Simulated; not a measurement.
How long does CCSD(T) take for C9H7CuF6O2?

C9H7CuF6O2 has 25 atoms, and is taken here as neutral and with spin multiplicity 1. A run at the CCSD(T)/def2-SVP level (304 basis functions) took 32 s, on one NVIDIA H100 GPU and 2 threads of an AMD EPYC 7R13 (Zen 3), building on an earlier run. Every run below took under a minute.

Neighbour distances include: Cu–O 1.96 Å, Cu–C 1.97 Å, C–F 1.35 Å, C–O 1.27 Å. Single points, run with an electronic-structure code. Settings: no search from other starts. Each run used one NVIDIA H100 GPU and 2 threads of an AMD EPYC 7R13 (Zen 3).

Method            Basis                      Energy (hartree)  Correlation energy (hartree)  HOMO–LUMO gap (eV)  Dipole (D)  Wall time  Notes
PBE-D4            def2-TZVP (614 functions)  −2736.34322       –                             2.59                –           3.1 s      density fitting; started from an earlier run
r²SCAN-D4         def2-TZVP (614 functions)  −2737.19847       –                             2.80                –           3.2 s      density fitting; started from an earlier run
HF                6-31G (194 functions)      −2729.49837       –                             10.91               –           1.8 s
HSE06-D3(BJ)-ATM  cc-pVDZ (316 functions)    −2735.93328       –                             –                   4.53        4.6 s      also forces
PBE0-D4           def2-TZVP (614 functions)  −2736.33132       –                             4.80                4.78        4.1 s      density fitting; started from an earlier run; also forces
ωB97M-V           def2-TZVP (614 functions)  −2737.30109       –                             9.07                –           5.5 s      density fitting; started from an earlier run
B2PLYP            def2-TZVP (614 functions)  −2736.68114       –                             –                   –           4.5 s      26 frozen orbitals; density fitting; started from an earlier run
MP2               def2-TZVP (614 functions)  −2734.45766       −3.84474                      –                   –           4.6 s      26 frozen orbitals; started from an earlier run
RPA@PBE           def2-TZVP (614 functions)  −2736.04484       −5.69196                      –                   –           7.5 s      26 frozen orbitals; started from an earlier run
CCSD(T)           def2-SVP (304 functions)   −2732.19939       −3.11737                      –                   –           32 s       26 frozen orbitals; started from an earlier run

No ratio to PBE-D4/def2-TZVP is drawn for the higher levels, because of different settings or a start from an earlier run.

The CCSD(T)/def2-SVP run was launched with:
    dft run in.yaml --threads 2 --pin off --events-out ev --progress --plain --max-ram 31744MiB --backend cuda --devices 0, --max-vram 18GiB

Each time is the wall time of a single run on a host shared with other jobs, which makes it rough. Other jobs may have used the GPU too. The program was a development build of December 2026, and later builds may differ in speed. Results belong to these settings; their convergence is not shown here.
